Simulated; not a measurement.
# Cd4H14Se4 at 2 levels of theory: results, times and hardware

Cd4H14Se4 has 22 atoms, and is taken here as neutral and with spin multiplicity 3, which need not be its ground state. A run at the PBE0-D4/def2-TZVP level (436 basis functions) needed 11 s, on one NVIDIA H100 GPU and 2 threads of an AMD EPYC 7R13 (Zen 3). Every run below took under a minute.

Neighbour distances include: Cd–Cd 3.10 to 3.25 Å, Cd–Se 2.60 to 3.21 Å, Cd–H 1.68 to 2.00 Å, Se–H 1.48 to 1.50 Å. No bond of normal length joins Cd4H12Se4 and H2, which come within 2.40 Å. Single points, computed with an electronic-structure code. Settings: def2-TZVP (436 functions); unrestricted; no search from other starts; density fitting; core potential. Hardware for each run: one NVIDIA H100 GPU and 2 threads of an AMD EPYC 7R13 (Zen 3).
- PBE-D4 (started from an earlier run): 10 s; energy −10284.08913 hartree
- PBE0-D4: 11 s; energy −10284.34840 hartree

No cost ratio is given, since the runs differ in settings.

The PBE0-D4 run was launched with `dft run in.yaml --threads 2 --pin off --events-out ev --progress --plain --max-ram 32768MiB --backend cuda --devices 0, --max-vram 18GiB`.

Each time is the wall time of a single run on a shared host, where other jobs can slow it. Other jobs may have used the GPU too. The times of the program are those of a development build of December 2026. Results belong to these settings; their convergence is not shown here.
